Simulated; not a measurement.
# CH7Ge2: results and run times by method

CH7Ge2 has 10 atoms, and is taken here with a charge of +1 and with spin multiplicity 1. A run at the r²SCAN-D4/def2-SVP level (113 basis functions) finished in 2.5 s, on 2 threads of an Arm Neoverse V1. Every run below took under ten seconds.

Neighbour distances: Ge–C 1.98 Å, Ge–H 1.48 to 1.54 Å, C–H 1.10 Å. No bond of normal length joins CH3Ge and GeH4, which come within 2.39 Å. Single points, computed with an electronic-structure code. Hardware for each run: 2 threads of an Arm Neoverse V1.

| Method | Basis | Energy (hartree) | Wall time | Notes |
| --- | --- | --- | --- | --- |
| r²SCAN-D4 | def2-SVP (113 functions) | −4195.40784 | 2.5 s | no search from other starts |
| HF | STO-3G (48 functions) | −4144.76608 | 0.26 s |  |

No ratio is drawn from the two times, since the runs differ in settings.

The r²SCAN-D4/def2-SVP run was launched with `dft run input.yaml --threads 2 --pin off --max-ram 4350MiB --events-out events.jsonl --progress --plain --runs-dir runs`.

Times are wall-clock times, each measured once on a shared host, where other jobs can slow it. The times of the program are those of a development build of December 2026. Unless noted, its times include a search for a lower state from other starts. The results hold for the settings shown, and need not be converged.
